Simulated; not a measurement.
# Timings for PtCd2O4: PBEsol and r²SCAN

The system is a crystal of composition PtCd2O4. A relaxation of cell and atoms at the r²SCAN+rVV10 level (7 atoms, 4×4×8 k mesh) took 27 s, on 4 threads of an Arm Neoverse V1. Every run below took under a minute.

Starting cell: 7 atoms, space group P4/mmm, edges of 5.691, 5.691 and 2.858 Å, angles of 90°, 13.22 Å³ per atom. Relaxation of cell and atoms, run with an electronic-structure code. Settings: plane waves to 500 eV with PAW; a 4×4×8 k mesh; no spin polarisation. r²SCAN+rVV10 took 27 s on 4 threads of an Arm Neoverse V1. Result: relaxed volume 13.12 Å³/atom, no gap.

Starting cell: 7 atoms, space group P4/mmm, edges of 5.251, 5.251 and 3.048 Å, angles of 90°, 12.01 Å³ per atom. Relaxation of cell and atoms, computed with an electronic-structure code. Settings: plane waves to 420 eV with PAW; a 4×4×8 k mesh; no spin polarisation. PBEsol took 25 s on 4 threads of an Arm Neoverse V1. Result: relaxed volume 13.22 Å³/atom, no gap.

The r²SCAN+rVV10 run was launched with `dft run input.yaml --threads 4 --pin off --max-ram 4608MiB --backend cpu --events-out ev --progress --plain --runs-dir out`.

Each time is the wall time of a single run on a shared host, where other jobs can slow it. The program was a development build of December 2026, and later builds may differ in speed. The results hold for the settings shown, and need not be converged.
